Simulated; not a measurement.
# CH4BNO: results and run times by method

CH4BNO has 8 atoms, and is taken here with a charge of +1 and with spin multiplicity 2. A run at the MP2/def2-QZVPP level (348 basis functions) needed 2.2 min, on 2 threads of an Arm Neoverse N1. Every run below took under five minutes.

Neighbour distances include: C–O 1.34 Å, C–N 1.24 Å, B–N 1.36 Å, O–H 0.97 Å. Single points, run with an electronic-structure code. Settings: unrestricted. Hardware for each run: 2 threads of an Arm Neoverse N1.

| Method | Basis | Energy (hartree) | Correlation energy (hartree) | Wall time | Notes |
| --- | --- | --- | --- | --- | --- |
| PBE-D4 | def2-TZVPP (180 functions) | −194.83094 | – | 8.0 s |  |
| r²SCAN-D4 | def2-TZVPP (180 functions) | −194.95229 | – | 16 s |  |
| B3LYP-D4 | def2-TZVPP (180 functions) | −195.07029 | – | 9.5 s |  |
| PBE0-D4 | def2-TZVPP (180 functions) | −194.82740 | – | 9.5 s |  |
| ωB97M-V | def2-TZVPP (180 functions) | −194.97367 | – | 52 s |  |
| B2PLYP | def2-TZVPP (180 functions) | −194.89730 | – | 35 s | 4 frozen orbitals |
| MP2 | def2-TZVPP (180 functions) | −194.57284 | −0.63267 | 20 s | 4 frozen orbitals |
| MP2 | def2-QZVPP (348 functions) | −194.62893 | −0.67974 | 2.2 min | 4 frozen orbitals |

No ratio to PBE-D4/def2-TZVPP is drawn for the higher levels, because of different settings or searches for a lower state.

The MP2/def2-QZVPP run was launched with `dft run in.yaml --threads 2 --pin off --events-out ev --progress --plain --max-ram 4352MiB`.

Each time is the wall time of a single run on a shared host, where other jobs can slow it. The times of the program are those of a development build of December 2026. Unless noted, its times include a search for a lower state from other starts. Results belong to these settings; their convergence is not shown here.
